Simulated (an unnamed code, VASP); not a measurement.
# How long does HSE06 take for CaAl15O23?

The system is a supercell of composition CaAl15O23 with a charge of −1 per cell. A run at the HSE06 level (39 atoms, 1×1×1 shifted k mesh) finished in 24 s in the unnamed code, on 8 threads of an Intel Xeon Platinum 8259CL (Cascade Lake), building on an earlier run.

Cell: 39 atoms, edges of 5.181, 10.361 and 10.361 Å, angles of 55.3°, 8.98 Å³ per atom. Single points with forces, computed with the unnamed code. Settings: a 1×1×1 shifted k mesh; no spin polarisation. Hardware for each run: 8 threads of an Intel Xeon Platinum 8259CL (Cascade Lake).
- PBE (plane waves to 550 eV with PAW (an earlier set)): 4.9 s; gap 3.56 eV, largest force 0.015 eV/Å
- r²SCAN (plane waves to 500 eV with PAW (an earlier set)): 5.5 s; gap 3.97 eV, largest force 0.197 eV/Å
- HSE06 (plane waves to 420 eV with PAW (an earlier set); started from an earlier run; also populations and analysis of states): 24 s; gap 4.77 eV, largest force 0.215 eV/Å

No ratio to PBE is drawn for r²SCAN or HSE06, since the runs differ in settings.

The cell is the same as above. Single points with forces and stress, computed with VASP 6.6.1. Settings: no spin polarisation.
- PBE (plane waves to 520 eV with PAW (Al, Ca_sv, O); 1×1×1 mesh): largest force 0.795 eV/Å
- r²SCAN (plane waves to 580 eV with PAW (Al, Ca_sv, O); 1×1×1 shifted mesh; symmetry off): largest force 0.301 eV/Å
- HSE06 (plane waves to 520 eV with PAW (Al, Ca_sv, O); 1×1×1 shifted mesh; PRECFOCK = Fast; symmetry off): largest force 0.261 eV/Å

The HSE06 (unnamed code) run was launched with `dft run input.yaml --threads 8 --pin off --max-ram 18841MiB --backend cpu --events-out ev --progress --plain --runs-dir out`.

Times are wall-clock times, each measured once on a shared host, where other jobs can slow it. The times of the unnamed code are those of a development build of December 2026. Gaps lie between the cell's highest filled and lowest empty level on the k mesh. The 1×1×1 mesh is coarse, and a denser one would cost more. Results belong to these settings; their convergence is not shown here.
